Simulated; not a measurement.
How long does r²SCAN take for CH3NS?

CH3NS (SMILES [CH2]N[S-]) has 6 atoms, and is taken here with a charge of −1 and with spin multiplicity 2. A run at the r²SCAN-D4/def2-SVPD level (91 basis functions) finished in 2.3 s, on 2 threads of an Arm Neoverse V1. Every run below took under ten seconds.

Neighbour distances: N–S 1.74 Å, C–N 1.37 Å, N–H 1.02 Å, C–H 1.08 to 1.09 Å. Single points, computed with an electronic-structure code. Settings: unrestricted. Each one ran with 2 threads of an Arm Neoverse V1.

Method     Basis                     Energy (hartree)  Wall time  Notes
r²SCAN-D4  def2-SVPD (91 functions)  −492.54271        2.3 s      no search from other starts
HF         STO-3G (22 functions)     −485.78523        0.12 s

No ratio is drawn from the two times, since the runs differ in settings.

The r²SCAN-D4/def2-SVPD run was launched with:
    dft run input.yaml --threads 2 --pin off --max-ram 4350MiB --events-out events.jsonl --progress --plain --runs-dir runs

Each time is the wall time of a single run on a host shared with other jobs, which makes it rough. The times of the program are those of a development build of December 2026. Unless noted, its times include a search for a lower state from other starts. The results hold for the settings shown, and need not be converged.
